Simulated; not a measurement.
# The cost of calculations on CHSi3

CHSi3 has 5 atoms, and is taken here with a charge of −1 and with spin multiplicity 3, which need not be its ground state. A run at the r²SCAN-D4/def2-SVPD level (100 basis functions) finished in 4.5 s, on 1 thread of an Intel Xeon Platinum 8488C (Sapphire Rapids).

Neighbour distances: Si–Si 2.19 Å, Si–C 1.84 to 2.00 Å, C–H 1.13 Å. Single points, run with an electronic-structure code. Settings: unrestricted. Hardware for each run: 1 thread of an Intel Xeon Platinum 8488C (Sapphire Rapids).

| Method | Basis | Energy (hartree) | Wall time | Notes |
| --- | --- | --- | --- | --- |
| r²SCAN-D4 | def2-SVPD (100 functions) | −906.68195 | 4.5 s | no search from other starts |
| HF | STO-3G (33 functions) | −894.38385 | 1.2 s |  |

No ratio is drawn from the two times, since the runs differ in settings. The highest filled level lies above zero in at least one run, where the extra charge is then held only by the finite basis.

The r²SCAN-D4/def2-SVPD run was launched with `dft run input.yaml --threads 1 --pin off --max-ram 2610MiB --events-out events.jsonl --progress --plain --runs-dir runs`.

Times are wall-clock times, each measured once on a shared host, where other jobs can slow it. The program was a development build of December 2026, and later builds may differ in speed. Unless noted, its times include a search for a lower state from other starts. The results hold for the settings shown, and need not be converged.
